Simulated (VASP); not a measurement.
# What PBE and r²SCAN cost for ErPb3

The system is a crystal of composition ErPb3. A run at the r²SCAN level (4 atoms, 8×8×8 k mesh) needed 1.8 h in VASP, with 1 MPI rank on an Intel Xeon (Emerald Rapids).

Cell: 4 atoms, space group Pm-3m, edges of 4.797 Å, angles of 90°, 27.60 Å³ per atom. Single points with populations, run with VASP 6.6.1. Settings: spin-polarised.
- PBE+U (plane waves to 600 eV with PAW (Er, Pb_d); 6×6×6 mesh; U = 6 eV on Er; also fields on a grid): 13 min with 1 MPI rank on an Intel Xeon Platinum 8488C (Sapphire Rapids); no gap, pressure 4.1 GPa, net moment 2.43 μB
- PBEsol (plane waves to 600 eV with PAW (Er, Pb_d); 6×6×6 mesh): 11 min with 1 MPI rank on an AMD EPYC (Zen 5); no gap, pressure 0.4 GPa, net moment 2.26 μB
- r²SCAN (plane waves to 800 eV with PAW (Er, Pb_d); 8×8×8 mesh; also fields on a grid): 1.8 h with 1 MPI rank on an Intel Xeon (Emerald Rapids); no gap, pressure 2.0 GPa, net moment 2.66 μB

No ratio to PBE+U is drawn for r²SCAN, since the runs differ in hardware and settings. The time of r²SCAN includes a first step with PBE, which took 64 min.

Each step of the r²SCAN run was launched with `mpirun -np 1 vasp_std > vasp.out`.

Each time is the wall time of a single run on a shared host, where other jobs can slow it. Some runs may not have reached the lowest state. The results hold for the settings shown, and need not be converged.
